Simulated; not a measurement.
# Timings for Li2BBr3Cl: PBE and r²SCAN

The system is a crystal of composition Li2BBr3Cl. A run at the r²SCAN level (7 atoms, 8×8×6 k mesh) needed 97 s, on 1 thread of an Intel Xeon Platinum 8259CL (Cascade Lake).

Cell: 7 atoms, space group Cm, edges of 6.835, 6.835 and 6.476 Å, angles of 99.9°, 99.9° and 36.6°, 25.31 Å³ per atom. Single points with forces and stress, computed with an electronic-structure code. Settings: an 8×8×6 k mesh; no spin polarisation. Hardware for each run: 1 thread of an Intel Xeon Platinum 8259CL (Cascade Lake).
- PBE (plane waves to 420 eV with PAW; also bands on a path, DOS, Bader charges, populations and fields on a grid): 5.0 min; no gap, pressure 0.0 GPa, largest force 0.004 eV/Å
- r²SCAN (plane waves to 500 eV with PAW): 97 s; no gap, pressure −0.6 GPa, largest force 0.083 eV/Å

No cost ratio is given, since the runs differ in settings.

The r²SCAN run was launched with `dft run input.yaml --threads 1 --pin off --max-ram 2560MiB --backend cpu --events-out ev --progress --plain --runs-dir out`.

Each time is the wall time of a single run on a host shared with other jobs, which makes it rough. The times of the program are those of a development build of December 2026. Results belong to these settings; their convergence is not shown here.
